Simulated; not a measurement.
# Timings for C6H7BO: r²SCAN, CCSD(T) and more

C6H7BO (SMILES Bc1coc(C=C)c1) has 15 atoms, and is taken here as neutral and with spin multiplicity 1. A run at the CCSD(T)/def2-SVP level (147 basis functions) took 1.7 min, on 2 threads of an Intel Xeon at 2.5 GHz (Skylake/Cascade Lake). Every run below took under five minutes.

Neighbour distances include: C–O 1.34 to 1.38 Å, C–C 1.34 to 1.45 Å, B–C 1.52 Å, C–H 1.09 Å. Single points, run with an electronic-structure code. Each one ran with 2 threads of an Intel Xeon at 2.5 GHz (Skylake/Cascade Lake).

| Method | Basis | Energy (hartree) | Correlation energy (hartree) | Wall time | Notes |
| --- | --- | --- | --- | --- | --- |
| MP2 | def2-TZVPP (346 functions) | −332.17617 | −1.27504 | 50 s | 8 frozen orbitals |
| CCSD(T) | def2-SVP (147 functions) | −331.67371 | −1.14272 | 1.7 min | 8 frozen orbitals |

No cost ratio is given, since the runs differ in settings.

Another geometry was used too. Neighbour distances include: C–O 1.33 to 1.36 Å, C–C 1.33 to 1.44 Å, B–C 1.53 Å, C–H 1.07 to 1.08 Å. Single point, computed with an electronic-structure code. Settings: def2-SVP (147 functions); no search from other starts. r²SCAN-D4 took 6.0 s on 2 threads of an Intel Xeon at 2.5 GHz (Skylake/Cascade Lake). Result: energy −332.42954 hartree, HOMO–LUMO gap 3.29 eV.

The CCSD(T)/def2-SVP run was launched with `dft run input.yaml --threads 2 --pin off --max-ram 5220MiB --events-out events.jsonl --progress --plain --runs-dir runs`.

Each time is the wall time of a single run on a shared host, where other jobs can slow it. The program was a development build of December 2026, and later builds may differ in speed. Unless noted, its times include a search for a lower state from other starts. Results belong to these settings; their convergence is not shown here.
